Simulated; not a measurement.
# How long does PBE0 take for CuSi2H6?

CuSi2H6 has 9 atoms, and is taken here as neutral and with spin multiplicity 2. A run at the PBE0-D4/def2-TZVPD level (188 basis functions) finished in 7.0 s, on 4 threads of an Arm Neoverse V1, building on an earlier run. Every run below took under ten seconds.

Neighbour distances: Cu–Si 2.33 Å, Si–H 1.52 Å. Single points, computed with an electronic-structure code. Settings: def2-TZVPD (188 functions); unrestricted; no search from other starts; started from an earlier run. Each one ran with 4 threads of an Arm Neoverse V1.

| Method | Energy (hartree) | Wall time |
| --- | --- | --- |
| PBE-D4 | −2222.53375 | 4.2 s |
| r²SCAN-D4 | −2223.00760 | 9.5 s |
| PBE0-D4 | −2222.58007 | 7.0 s |

No ratio to PBE-D4 is drawn for r²SCAN-D4 or PBE0-D4, because of a start from an earlier run.

The PBE0-D4 run was launched with `dft run in.yaml --threads 4 --pin off --events-out ev --progress --plain --max-ram 3916MiB`.

Each time is the wall time of a single run on a host shared with other jobs, which makes it rough. The program was a development build of December 2026, and later builds may differ in speed. Results belong to these settings; their convergence is not shown here.
